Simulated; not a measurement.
# CH4B2ClFO: results and run times by method

CH4B2ClFO (SMILES COBB(F)Cl) has 10 atoms, and is taken here as neutral and with spin multiplicity 1. A run at the CCSD(T)/def2-TZVPP level (253 basis functions) took 3.4 min, on 4 threads of an Arm Neoverse V1.

Neighbour distances include: B–Cl 1.76 Å, C–O 1.42 Å, B–F 1.32 Å, B–O 1.34 Å. Single points, computed with an electronic-structure code. Each run used 4 threads of an Arm Neoverse V1.

| Method | Basis | Energy (hartree) | Correlation energy (hartree) | HOMO–LUMO gap (eV) | Dipole (D) | Wall time | Notes |
| --- | --- | --- | --- | --- | --- | --- | --- |
| LDA | def2-TZVPP (253 functions) | −722.12345 | – | 4.67 | – | 1.2 s |  |
| BLYP-D4 | def2-TZVPP (253 functions) | −725.66970 | – | 4.94 | – | 2.0 s |  |
| B97M-V | def2-TZVPP (253 functions) | −725.56699 | – | 5.54 | – | 9.0 s |  |
| r²SCAN-D4 | def2-TZVPP (253 functions) | −725.55502 | – | 5.47 | 2.75 | 4.6 s | also forces |
| CAM-B3LYP-D4 | def2-TZVPP (253 functions) | −725.64269 | – | 9.84 | – | 3.4 s |  |
| HSE06-D4 | def2-TZVPP (253 functions) | −725.25782 | – | 6.47 | – | 3.2 s |  |
| PBE0-D4 | def2-TZVPP (253 functions) | −725.27916 | – | 7.26 | – | 2.8 s |  |
| B2PLYP | def2-TZVPP (253 functions) | −725.40563 | – | – | – | 5.5 s | 10 frozen orbitals |
| MP2 | def2-QZVPP (475 functions) | −724.75940 | −1.11698 | – | – | 21 s | 10 frozen orbitals |
| RPA@PBE | def2-TZVPP (253 functions) | −725.21051 | −1.66198 | – | – | 6.0 s | 10 frozen orbitals |
| CCSD(T) | def2-TZVPP (253 functions) | −724.73272 | −1.11519 | – | – | 3.4 min | 10 frozen orbitals |

At the same numerical settings on the same kind of machine, B2PLYP/def2-TZVPP took about 4.4 times as long as LDA/def2-TZVPP, RPA@PBE/def2-TZVPP about 4.8 times and CCSD(T)/def2-TZVPP about 160 times. No ratio to LDA/def2-TZVPP is drawn for r²SCAN-D4/def2-TZVPP or MP2/def2-QZVPP, since the runs differ in settings.

Times are wall-clock times, each measured once on a shared host, where other jobs can slow it. The times of the program are those of a development build of December 2026. Unless noted, its times include a search for a lower state from other starts. The results hold for the settings shown, and need not be converged.
